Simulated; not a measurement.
# AlSiCl: results and run times by method

AlSiCl has 3 atoms, and is taken here as neutral and with spin multiplicity 3, which need not be its ground state. A run at the CCSD(T)/def2-QZVPP level (210 basis functions) finished in 25 s, on 4 threads of an Arm Neoverse V2. Every run below took under a minute.

Neighbour distances: Al–Cl 2.10 Å, Al–Si 2.36 Å. Single points, run with an electronic-structure code. Settings: unrestricted.

| Method | Basis | Energy (hartree) | Correlation energy (hartree) | Wall time | Hardware | Notes |
| --- | --- | --- | --- | --- | --- | --- |
| BLYP | def2-QZVPP (210 functions) | −992.17700 | – | 6.0 s | 1 thread, Arm Neoverse V2 |  |
| PBE | def2-QZVPP (210 functions) | −991.70111 | – | 5.5 s | 1 thread, Arm Neoverse V2 |  |
| B97M-V | def2-QZVPP (210 functions) | −991.91144 | – | 17 s | 1 thread, Arm Neoverse V2 |  |
| r²SCAN | def2-QZVPP (210 functions) | −992.08133 | – | 15 s | 1 thread, Arm Neoverse V2 |  |
| HF | def2-QZVPP (210 functions) | −990.40836 | – | 18 s | 1 thread, Arm Neoverse V2 |  |
| B3LYP | def2-QZVPP (210 functions) | −992.21855 | – | 11 s | 1 thread, Arm Neoverse V2 |  |
| PBE0 | def2-QZVPP (210 functions) | −991.77898 | – | 11 s | 1 thread, Arm Neoverse V2 |  |
| ωB97M-V | def2-QZVPP (210 functions) | −992.10437 | – | 28 s | 1 thread, Arm Neoverse V2 |  |
| B2PLYP | def2-QZVPP (210 functions) | −991.80379 | – | 14 s | 1 thread, Arm Neoverse V2 | 15 frozen orbitals |
| CCSD(T) | def2-TZVPP (126 functions) | −990.75787 | −0.37656 | 11 s | 1 × NVIDIA H100 + 2 threads, AMD EPYC 7R13 (Zen 3) | 15 frozen orbitals |
| CCSD(T) | def2-QZVPP (210 functions) | −990.81395 | −0.40557 | 25 s | 4 threads, Arm Neoverse V2 | 15 frozen orbitals |

No ratio to PBE/def2-QZVPP is drawn for the higher levels, because of different hardware or settings or searches for a lower state.

The CCSD(T)/def2-QZVPP run was launched with `dft run in.yaml --threads 4 --pin off --events-out ev --progress --plain --max-ram 9574MiB`.

Each time is the wall time of a single run on a host shared with other jobs, which makes it rough. Other jobs may have used the GPU too. The program was a development build of December 2026, and later builds may differ in speed. Unless noted, its times include a search for a lower state from other starts. Results belong to these settings; their convergence is not shown here.
